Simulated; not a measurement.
# Timings for C4H3NO2S: HF and r²SCAN

C4H3NO2S (SMILES O=COc1ccsn1) has 11 atoms, and is taken here as neutral and with spin multiplicity 1. A run at the r²SCAN-D4/def2-SVP level (131 basis functions) took 1.8 s, on 4 threads of an Arm Neoverse V1. Every run below took under ten seconds.

Neighbour distances include: N–S 1.62 Å, C–S 1.71 Å, C–O 1.19 to 1.37 Å, C–N 1.31 Å. Single points, run with an electronic-structure code. Each run used 4 threads of an Arm Neoverse V1.
- r²SCAN-D4 (def2-SVP, 131 functions; no search from other starts): 1.8 s; energy −756.99565 hartree
- HF (STO-3G, 47 functions): 0.20 s; energy −745.91022 hartree

No cost ratio is given, since the runs differ in settings.

The r²SCAN-D4/def2-SVP run was launched with `dft run input.yaml --threads 4 --pin off --max-ram 7830MiB --events-out events.jsonl --progress --plain --runs-dir runs`.

Times are wall-clock times, each measured once on a host shared with other jobs, which makes it rough. The program was a development build of December 2026, and later builds may differ in speed. Unless noted, its times include a search for a lower state from other starts. The results hold for the settings shown, and need not be converged.
